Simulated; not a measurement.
# Mg3 at 11 levels of theory: results, times and hardware

Mg3 has 3 atoms, and is taken here with a charge of −1 and with spin multiplicity 4, which need not be its ground state. A run at the CCSD(T)/def2-TZVPPD level (105 basis functions) needed 10 s, on 4 threads of an Arm Neoverse V1, building on an earlier run. Every run below took under a minute.

Neighbour distances: Mg–Mg 2.84 Å. Single points, computed with an electronic-structure code. Settings: unrestricted. Each run used 4 threads of an Arm Neoverse V1.

| Method | Basis | Energy (hartree) | Correlation energy (hartree) | Wall time | Notes |
| --- | --- | --- | --- | --- | --- |
| LDA | def2-TZVPD (105 functions) | −597.37073 | – | 0.70 s | no search from other starts; started from an earlier run |
| PBE | def2-TZVPD (105 functions) | −599.83659 | – | 1.4 s | no search from other starts; started from an earlier run |
| r²SCAN | def2-TZVPD (105 functions) | −600.12054 | – | 3.3 s | no search from other starts; started from an earlier run |
| HF | STO-3G (27 functions) | −590.48934 | – | 0.10 s | no search from other starts |
| LC-ωPBE | def2-TZVPD (105 functions) | −599.95096 | – | 3.4 s | no search from other starts; started from an earlier run |
| PBE0 | def2-TZVPD (105 functions) | −599.88817 | – | 12 s | started from an earlier run |
| ωB97M-V | def2-TZVPD (105 functions) | −600.14021 | – | 16 s | no search from other starts; started from an earlier run |
| B2PLYP | def2-TZVPD (105 functions) | −599.98561 | – | 2.5 s | 3 frozen orbitals; no search from other starts; started from an earlier run |
| MP2 | def2-TZVPD (105 functions) | −599.35282 | −0.55967 | 1.0 s | 3 frozen orbitals; no search from other starts; started from an earlier run |
| RPA@PBE | def2-TZVPD (105 functions) | −599.69249 | −0.92885 | 1.9 s | 3 frozen orbitals; no search from other starts; started from an earlier run |
| CCSD(T) | def2-TZVPPD (105 functions) | −599.41094 | −0.61779 | 10 s | 3 frozen orbitals; no search from other starts; started from an earlier run |

No ratio to PBE/def2-TZVPD is drawn for the higher levels, because of different settings or a start from an earlier run. The highest filled level lies above zero in at least one run, where the extra charge is then held only by the finite basis. ⟨S²⟩ of the unrestricted determinant reaches 4.22, against 3.75 for a pure spin state.

The CCSD(T)/def2-TZVPPD run was launched with `dft run in.yaml --threads 4 --pin off --events-out ev --progress --plain --max-ram 3916MiB`.

Each time is the wall time of a single run on a shared host, where other jobs can slow it. The program was a development build of December 2026, and later builds may differ in speed. Unless noted, its times include a search for a lower state from other starts. The results hold for the settings shown, and need not be converged.
